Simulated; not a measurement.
# C2H4AlN at 7 levels of theory: results, times and hardware

C2H4AlN has 8 atoms, and is taken here with a charge of +1 and with spin multiplicity 2. A run at the MP2/def2-QZVPP level (361 basis functions) took 48 s, on 2 threads of an Arm Neoverse V1. Every run below took under a minute.

Neighbour distances include: Al–N 2.37 Å, Al–C 1.95 to 1.97 Å, C–N 1.28 to 1.48 Å, Al–H 1.60 Å. Single points, run with an electronic-structure code. Settings: unrestricted. Hardware for each run: 2 threads of an Arm Neoverse V1.

| Method | Basis | Energy (hartree) | Correlation energy (hartree) | Wall time | Notes |
| --- | --- | --- | --- | --- | --- |
| PBE-D4 | def2-TZVPP (191 functions) | −375.18841 | – | 4.5 s |  |
| r²SCAN-D4 | def2-TZVPP (191 functions) | −375.38253 | – | 9.5 s |  |
| B3LYP-D4 | def2-TZVPP (191 functions) | −375.51705 | – | 6.0 s |  |
| PBE0-D4 | def2-TZVPP (191 functions) | −375.21278 | – | 6.0 s |  |
| ωB97M-V | def2-TZVPP (191 functions) | −375.40968 | – | 17 s |  |
| B2PLYP | def2-TZVPP (191 functions) | −375.25271 | – | 17 s | 8 frozen orbitals |
| MP2 | def2-TZVPP (191 functions) | −374.68687 | −0.53581 | 7.5 s | 8 frozen orbitals |
| MP2 | def2-QZVPP (361 functions) | −374.73660 | −0.57262 | 48 s | 8 frozen orbitals |

No ratio to PBE-D4/def2-TZVPP is drawn for the higher levels, because of different settings or searches for a lower state. ⟨S²⟩ of the unrestricted determinant reaches 0.94, against 0.75 for a pure spin state.

The MP2/def2-QZVPP run was launched with `dft run in.yaml --threads 2 --pin off --events-out ev --progress --plain --max-ram 4352MiB`.

Each time is the wall time of a single run on a host shared with other jobs, which makes it rough. The program was a development build of December 2026, and later builds may differ in speed. Unless noted, its times include a search for a lower state from other starts. Results belong to these settings; their convergence is not shown here.
